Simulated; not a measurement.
How long does CCSD(T) take for CAlBSe?

CAlBSe (SMILES [Al][C][B][Se]) has 4 atoms, and is taken here as neutral and with spin multiplicity 3, which need not be its ground state. A run at the CCSD(T)/def2-TZVPP level (152 basis functions) finished in 6.3 min, on 1 thread of an AMD EPYC (Zen 3). Every run below took under ten minutes.

Neighbour distances: B–Se 1.77 Å, Al–C 1.99 Å, B–C 1.45 Å. Single points, run with an electronic-structure code. Settings: unrestricted. Hardware for each run: 1 thread of an AMD EPYC (Zen 3).

Method   Basis                       Energy (hartree)  Correlation energy (hartree)  Dipole (D)  Wall time  Notes
PBE0     def2-TZVPD (174 functions)  −2706.38944       –                             1.29        1.9 min    also forces
CCSD(T)  def2-TZVPP (152 functions)  −2704.84351       −0.55664                      –           6.3 min    16 frozen orbitals

No ratio is drawn from the two times, since the runs differ in settings. ⟨S²⟩ of the unrestricted determinant reaches 2.16, against 2.00 for a pure spin state.

The CCSD(T)/def2-TZVPP run was launched with:
    dft run input.yaml --threads 1 --pin off --max-ram 2610MiB --events-out events.jsonl --progress --plain --runs-dir runs

Times are wall-clock times, each measured once on a host shared with other jobs, which makes it rough. The program was a development build of December 2026, and later builds may differ in speed. Unless noted, its times include a search for a lower state from other starts. Results belong to these settings; their convergence is not shown here.
